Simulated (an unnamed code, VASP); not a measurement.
# Bi2N4Te: PBEsol and r²SCAN

The system is a crystal of composition Bi2N4Te. A relaxation of cell and atoms at the r²SCAN+rVV10 level (7 atoms, 6×6×6 k mesh) finished in 41 s in the unnamed code, on 4 threads of an Arm Neoverse V1.

Starting cell: 7 atoms, space group I-42m, edges of 5.446 Å, angles of 110.7°, 110.7° and 107.1°, 17.74 Å³ per atom. Relaxation of cell and atoms, run with the unnamed code. Settings: plane waves to 500 eV with PAW; a 6×6×6 k mesh; no spin polarisation. r²SCAN+rVV10 took 41 s on 4 threads of an Arm Neoverse V1. Result: relaxed volume 17.78 Å³/atom, no gap.

The cell is the same as at the start above. Single point with forces and stress, computed with VASP 6.6.1. Settings: plane waves to 600 eV with PAW (Bi_d, N, Te); a 6×6×6 k mesh; no spin polarisation; PBEsol. Result: no gap, pressure 0.2 GPa, largest force 0.094 eV/Å.

The r²SCAN+rVV10 run was launched with `dft run input.yaml --threads 4 --pin off --max-ram 4608MiB --backend cpu --events-out ev --progress --plain --runs-dir out`.

Each time is the wall time of a single run on a host shared with other jobs, which makes it rough. The unnamed code was a development build of December 2026, and later builds may differ in speed. Results belong to these settings; their convergence is not shown here.
